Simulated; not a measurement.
C9O9Ru3Se2 at 3 levels of theory: results, times and hardware

C9O9Ru3Se2 has 23 atoms, and is taken here with a charge of −1 and with spin multiplicity 2. A run at the PBE0-D4/def2-TZVP level (774 basis functions) took 11 s, on one NVIDIA H100 GPU and 2 threads of an AMD EPYC 7R13 (Zen 3). Every run below took under a minute.

Neighbour distances: Ru–Ru 2.85 to 2.87 Å, Ru–Se 2.53 to 2.57 Å, Ru–C 1.87 to 1.91 Å, C–O 1.16 Å. Single points, computed with an electronic-structure code. Settings: def2-TZVP (774 functions); unrestricted; no search from other starts; density fitting; core potential. Each one ran with one NVIDIA H100 GPU and 2 threads of an AMD EPYC 7R13 (Zen 3).

Method      Energy (hartree)  Wall time  Notes
PBE-D4      −6107.27641       12 s       started from an earlier run
PBE0-D4     −6107.16050       11 s
r²SCANh-D4  −6108.34964       14 s       started from an earlier run

No ratio to PBE-D4 is drawn for PBE0-D4 or r²SCANh-D4, because of different settings or a start from an earlier run.

The PBE0-D4 run was launched with:
    dft run in.yaml --threads 2 --pin off --events-out ev --progress --plain --max-ram 22528MiB --backend cuda --devices 0, --max-vram 18GiB

Each time is the wall time of a single run on a shared host, where other jobs can slow it. Other jobs may have used the GPU too. The times of the program are those of a development build of December 2026. The results hold for the settings shown, and need not be converged.
